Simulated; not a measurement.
# Mg2EuSb2 at 6 levels of theory: results, times and hardware

The system is a crystal of composition Mg2EuSb2. A run at the HSE06 level (5 atoms, 4×4×4 k mesh) took 3.0 min, on one NVIDIA H100 GPU and 2 threads of an AMD EPYC 7R13 (Zen 3). Every run below took under five minutes.

Cell: 5 atoms, space group P-3m1, edges of 4.695, 4.695 and 7.724 Å, angles of 90°, 90° and 120°, 29.49 Å³ per atom. Single points with forces and stress, computed with an electronic-structure code. Settings: spin-polarised.

| Method | Basis | k mesh | Gap (eV) | Pressure (GPa) | Largest force (eV/Å) | Net moment (μB) | Wall time | Hardware | Notes |
| --- | --- | --- | --- | --- | --- | --- | --- | --- | --- |
| LDA | all-electron LAPW | 7×7×4 | none | −2.8 | 0.147 | 7.00 | 1.9 min | 4 threads, Intel Xeon at 2.5 GHz (Skylake/Cascade Lake) | also bands on a path |
| PBEsol | all-electron LAPW | 7×7×4 | none | −1.3 | 0.185 | 7.00 | 2.1 min | 4 threads, Intel Xeon at 2.5 GHz (Skylake/Cascade Lake) | also bands on a path |
| r²SCAN | PAW, 500 eV | 7×7×4 | 0.13 | 0.1 | 0.033 | 7.00 | 58 s | 1 thread, Intel Xeon at 2.3 GHz | also fields on a grid |
| HSE06 | PAW, 420 eV | 4×4×4 | 0.89 | 0.5 | 0.079 | 7.00 | 3.0 min | 1 × NVIDIA H100 + 2 threads, AMD EPYC 7R13 (Zen 3) | also bands on a path and fields on a grid |
| PBE0 | PAW, 420 eV | 4×4×4 | 1.50 | 0.5 | 0.078 | 7.00 | 51 s | 1 × NVIDIA H100 + 2 threads, AMD EPYC 7R13 (Zen 3) | also fields on a grid |

No ratio to LDA is drawn for r²SCAN, HSE06 or PBE0, since the runs differ in hardware and settings.

The starting cell is the same as above. Relaxations of cell and atoms, computed with an electronic-structure code. Settings: a 7×7×4 k mesh; spin-polarised.

| Method | Basis | Relaxed volume (Å³/atom) | Gap (eV) | Net moment (μB) | Wall time | Hardware | Notes |
| --- | --- | --- | --- | --- | --- | --- | --- |
| RPBE-D4 | PAW, 420 eV | 28.54 | none | 7.00 | 56 s | 2 threads, Arm Neoverse V2 | also fields on a grid |
| r²SCAN | PAW, 500 eV | 29.53 | 0.12 | 7.00 | 2.0 min | 2 threads, Arm Neoverse V1 |  |

No ratio is drawn from the two times, since the runs differ in hardware and settings.

The r²SCAN (relaxation) run was launched with `dft run input.yaml --threads 2 --pin off --max-ram 5632MiB --backend cpu --events-out ev --progress --plain --runs-dir out`.

Each time is the wall time of a single run on a host shared with other jobs, which makes it rough. Other jobs may have used the GPU too. The times of the program are those of a development build of December 2026. With spin, its times can include a search for a lower state. Gaps are read on the k mesh, which can miss the band edges. Some runs may not have reached the lowest state. The results hold for the settings shown, and need not be converged.
